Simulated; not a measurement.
# The cost of calculations on C8H11BF4S

C8H11BF4S has 25 atoms, and is taken here with a charge of −1 and with spin multiplicity 2. A run at the PBE0-D4/def2-SVP level (255 basis functions) took 29 s, on 4 threads of an Arm Neoverse V1. Every run below took under a minute.

Neighbour distances: C–S 1.80 to 1.82 Å, B–F 1.38 to 1.46 Å, C–C 1.40 to 1.41 Å, C–H 1.10 to 1.11 Å. No bond of normal length joins C8H11S and BF4, which come within 2.12 Å. Single points, run with an electronic-structure code. Settings: def2-SVP (255 functions); unrestricted; no search from other starts. Hardware for each run: 4 threads of an Arm Neoverse V1.

| Method | Energy (hartree) | Wall time | Notes |
| --- | --- | --- | --- |
| PBE-D4 | −1132.42995 | 14 s | started from an earlier run |
| revPBE-D4 | −1133.17607 | 15 s | started from an earlier run |
| PBE0-D4 | −1132.50483 | 29 s |  |

No ratio to PBE-D4 is drawn for PBE0-D4, since the runs differ in settings. The highest filled level lies above zero in at least one run, where the extra charge is then held only by the finite basis.

The PBE0-D4 run was launched with `dft run in.yaml --threads 4 --pin off --events-out ev --progress --plain --max-ram 6963MiB`.

Times are wall-clock times, each measured once on a shared host, where other jobs can slow it. The times of the program are those of a development build of December 2026. The results hold for the settings shown, and need not be converged.
